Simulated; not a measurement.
# How long does CCSD(T) take for GaSiH4SI?

GaSiH4SI (SMILES S[SiH2][GaH][I]) has 8 atoms, and is taken here as neutral and with spin multiplicity 1. A run at the CCSD(T)/def2-TZVPP level (238 basis functions) needed 68 s, on 4 threads of an Intel Xeon 6975P-C (Granite Rapids).

Neighbour distances include: Ga–I 2.51 Å, Ga–Si 2.41 Å, Si–S 2.14 Å, Ga–H 1.56 Å. Single points, computed with an electronic-structure code. Settings: core potential. Each one ran with 4 threads of an Intel Xeon 6975P-C (Granite Rapids).

| Method | Basis | Energy (hartree) | Correlation energy (hartree) | HOMO–LUMO gap (eV) | Dipole (D) | Wall time | Notes |
| --- | --- | --- | --- | --- | --- | --- | --- |
| LDA | def2-TZVPP (238 functions) | −2906.75390 | – | 2.91 | – | 1.0 s |  |
| revPBE-D4 | def2-TZVPP (238 functions) | −2912.54412 | – | 3.13 | – | 1.6 s |  |
| B97M-V | def2-TZVPP (238 functions) | −2912.19773 | – | 3.44 | – | 5.5 s |  |
| r²SCAN-D4 | def2-TZVPP (238 functions) | −2912.81033 | – | 3.47 | 1.59 | 3.2 s | also forces |
| HSE06-D4 | def2-TZVPP (238 functions) | −2912.24680 | – | 4.13 | – | 3.5 s |  |
| PBE0-D4 | def2-TZVPP (238 functions) | −2912.26340 | – | 4.89 | – | 2.6 s |  |
| r²SCANh-D4 | def2-TZVPP (238 functions) | −2912.78658 | – | 4.14 | – | 3.5 s |  |
| PBE-QIDH | def2-TZVPP (238 functions) | −2911.59398 | – | – | – | 6.0 s | 23 frozen orbitals |
| MP2 | def2-QZVPP (431 functions) | −2910.33909 | −1.46640 | – | – | 18 s | 23 frozen orbitals |
| RPA@PBE | def2-TZVPP (238 functions) | −2910.25263 | −1.51332 | – | – | 3.7 s | 23 frozen orbitals |
| CCSD(T) | def2-TZVPP (238 functions) | −2909.87449 | −1.06302 | – | – | 68 s | 23 frozen orbitals |

With matching settings and hardware, PBE-QIDH/def2-TZVPP took about 6.0 times as long as LDA/def2-TZVPP, RPA@PBE/def2-TZVPP about 3.7 times and CCSD(T)/def2-TZVPP about 68 times. No ratio to LDA/def2-TZVPP is drawn for r²SCAN-D4/def2-TZVPP or MP2/def2-QZVPP, since the runs differ in settings.

The CCSD(T)/def2-TZVPP run was launched with `dft run in.yaml --threads 4 --pin off --events-out ev --progress --plain --max-ram 10444MiB`.

Times are wall-clock times, each measured once on a shared host, where other jobs can slow it. The times of the program are those of a development build of December 2026. Unless noted, its times include a search for a lower state from other starts. Results belong to these settings; their convergence is not shown here.
